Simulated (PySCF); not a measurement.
C3H8BPSi at 3 levels of theory: results, times and hardware

C3H8BPSi (SMILES BC(C#C)[SiH2]P) has 14 atoms, and is taken here as neutral and with spin multiplicity 1. An NMR calculation at the PBE0/pcSseg-1 level (156 basis functions) needed 18 s in PySCF, on 1 thread of an Arm Neoverse V1. Every run below took under a minute.

Neighbour distances include: Si–P 2.24 Å, Si–C 1.94 Å, C–C 1.20 to 1.44 Å, B–C 1.55 Å. NMR calculations with field gradients, run with PySCF 2.14.0 (with in-house routines). Settings: density fitting. Each run used 1 thread of an Arm Neoverse V1.

Method  Basis                     Mean C shielding (ppm)  Mean H shielding (ppm)  HOMO–LUMO gap (eV)  Wall time
B3LYP   cc-pVDZ (132 functions)   135.3                   27.86                   5.30                19 s
PBE0    pcSseg-1 (156 functions)  121.7                   27.64                   5.79                18 s
X3LYP   pcSseg-1 (156 functions)  117.7                   27.83                   5.48                13 s

No ratio to B3LYP/cc-pVDZ is drawn for PBE0/pcSseg-1 or X3LYP/pcSseg-1, since the runs differ in settings.

Times are wall-clock times, each measured once on a host shared with other jobs, which makes it rough. The results hold for the settings shown, and need not be converged.
